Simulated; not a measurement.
# The cost of calculations on BSiH3F2

BSiH3F2 has 7 atoms, and is taken here with a charge of +1 and with spin multiplicity 2. A run at the CCSD(T)/def2-TZVPP level (177 basis functions) took 11 min, on 2 threads of an Arm Neoverse V1.

Neighbour distances: Si–F 1.59 Å, B–Si 2.01 Å, Si–H 1.49 Å, B–H 1.19 Å. Single points, run with an electronic-structure code. Settings: unrestricted. Each one ran with 2 threads of an Arm Neoverse V1.

| Method | Basis | Energy (hartree) | Correlation energy (hartree) | Wall time | Notes |
| --- | --- | --- | --- | --- | --- |
| PBE-D4 | def2-TZVPP (177 functions) | −515.24209 | – | 3.6 s |  |
| r²SCAN-D4 | def2-TZVPP (177 functions) | −515.49901 | – | 7.5 s |  |
| B3LYP-D4 | def2-TZVPP (177 functions) | −515.65496 | – | 4.3 s |  |
| PBE0-D4 | def2-TZVPP (177 functions) | −515.26817 | – | 3.6 s |  |
| ωB97M-V | def2-TZVPP (177 functions) | −515.52758 | – | 14 s |  |
| B2PLYP | def2-TZVPP (177 functions) | −515.36785 | – | 7.5 s | 8 frozen orbitals |
| MP2 | def2-QZVPP (331 functions) | −514.83194 | −0.75215 | 27 s | 8 frozen orbitals |
| CCSD(T) | def2-TZVPP (177 functions) | −514.79859 | −0.73977 | 11 min | 8 frozen orbitals |

No ratio to PBE-D4/def2-TZVPP is drawn for the higher levels, because of different settings or searches for a lower state.

The CCSD(T)/def2-TZVPP run was launched with `dft run in.yaml --threads 2 --pin off --events-out ev --progress --plain --max-ram 4352MiB`.

Each time is the wall time of a single run on a shared host, where other jobs can slow it. The program was a development build of December 2026, and later builds may differ in speed. Unless noted, its times include a search for a lower state from other starts. The results hold for the settings shown, and need not be converged.
